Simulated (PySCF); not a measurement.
# How long does PBE0 take for C5H3ClFN?

C5H3ClFN (SMILES Fc1cccnc1Cl) has 11 atoms, and is taken here as neutral and with spin multiplicity 1. An NMR calculation at the PBE0/pcSseg-2 level (337 basis functions) needed 62 s in PySCF, on 1 thread of an Intel Xeon Platinum 8375C (Ice Lake). Every run below took under five minutes.

Neighbour distances include: C–Cl 1.72 Å, C–F 1.33 Å, C–N 1.31 to 1.33 Å, C–C 1.38 to 1.39 Å. NMR calculations, run with PySCF 2.14.0 (with in-house routines). Settings: pcSseg-2 (337 functions); density fitting. Hardware for each run: 1 thread of an Intel Xeon Platinum 8375C (Ice Lake).
- KT3: 83 s; mean C shielding 46.3 ppm, mean H shielding 24.14 ppm, HOMO–LUMO gap 4.33 eV
- B97-2: 63 s; mean C shielding 40.0 ppm, mean H shielding 23.90 ppm, HOMO–LUMO gap 5.91 eV
- PBE0 (also field gradients): 62 s; mean C shielding 37.9 ppm, mean H shielding 23.73 ppm, HOMO–LUMO gap 6.20 eV
- ωB97X-D: 80 s; mean C shielding 36.4 ppm, mean H shielding 23.80 ppm, HOMO–LUMO gap 9.70 eV

At the same numerical settings on the same kind of machine, ωB97X-D took about as long as KT3. No ratio to KT3 is drawn for PBE0, since the runs differ in settings.

Each time is the wall time of a single run on a host shared with other jobs, which makes it rough. The results hold for the settings shown, and need not be converged.
